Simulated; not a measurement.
# How long does CCSD(T) take for CH2AlGaO?

CH2AlGaO has 6 atoms, and is taken here as neutral and with spin multiplicity 1. A run at the CCSD(T)/def2-TZVP level (159 basis functions) finished in 36 s, on 2 threads of an Arm Neoverse V1. Every run below took under a minute.

Neighbour distances include: Ga–O 2.14 Å, Ga–C 2.09 Å, Al–O 1.77 Å, C–O 1.48 Å. Single points, run with an electronic-structure code. Each run used 2 threads of an Arm Neoverse V1.
- PBE0 (def2-TZVPD, 192 functions; also forces): 6.6 s; energy −2281.37153 hartree, HOMO–LUMO gap 4.28 eV, dipole 1.04 D
- CCSD(T) (def2-TZVP, 159 functions; 16 frozen orbitals): 36 s; energy −2279.82080 hartree, correlation energy −0.71141 hartree

No ratio is drawn from the two times, since the runs differ in settings.

Another geometry was used too. Neighbour distances include: Ga–O 2.06 Å, Ga–C 2.17 Å, Al–O 1.72 Å, C–O 1.54 Å. Single point, run with an electronic-structure code. Settings: def2-SVP (88 functions); no search from other starts. r²SCAN-D4 took 1.8 s on 2 threads of an Arm Neoverse V1. Result: energy −2281.29556 hartree.

The CCSD(T)/def2-TZVP run was launched with `dft run input.yaml --threads 2 --pin off --max-ram 4350MiB --events-out events.jsonl --progress --plain --runs-dir runs`.

Each time is the wall time of a single run on a host shared with other jobs, which makes it rough. The program was a development build of December 2026, and later builds may differ in speed. Unless noted, its times include a search for a lower state from other starts. Results belong to these settings; their convergence is not shown here.
